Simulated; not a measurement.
# How long does r²SCAN take for Bi2Te2O3?

The system is a crystal of composition Bi2Te2O3. A run at the r²SCAN level (7 atoms, 8×8×6 k mesh) took 55 s, on 1 thread of an Intel Xeon 6975P-C (Granite Rapids). Every run below took under ten minutes.

Starting cell: 7 atoms, space group C2/m, edges of 6.020, 6.020 and 8.399 Å, angles of 114.1°, 114.1° and 43.1°, 26.68 Å³ per atom. Relaxation of cell and atoms, computed with an electronic-structure code. Settings: plane waves to 420 eV with PAW; an 8×8×4 k mesh; no spin polarisation. PBE took 6.3 min on 1 thread of an Intel Xeon 6975P-C (Granite Rapids). Result: relaxed volume 24.99 Å³/atom, no gap.

Another cell: 7 atoms, space group C2/m, edges of 6.200, 6.200 and 8.161 Å, angles of 118.9°, 118.9° and 40.6°, 24.99 Å³ per atom. Single point with forces and stress, computed with an electronic-structure code. Settings: plane waves to 500 eV with PAW; an 8×8×6 k mesh; no spin polarisation. r²SCAN took 55 s on 1 thread of an Intel Xeon 6975P-C (Granite Rapids). Result: no gap, pressure −2.3 GPa, largest force 0.452 eV/Å.

The r²SCAN run was launched with `dft run input.yaml --threads 1 --pin off --max-ram 2560MiB --backend cpu --events-out ev --progress --plain --runs-dir out`.

Times are wall-clock times, each measured once on a shared host, where other jobs can slow it. The times of the program are those of a development build of December 2026. The results hold for the settings shown, and need not be converged.
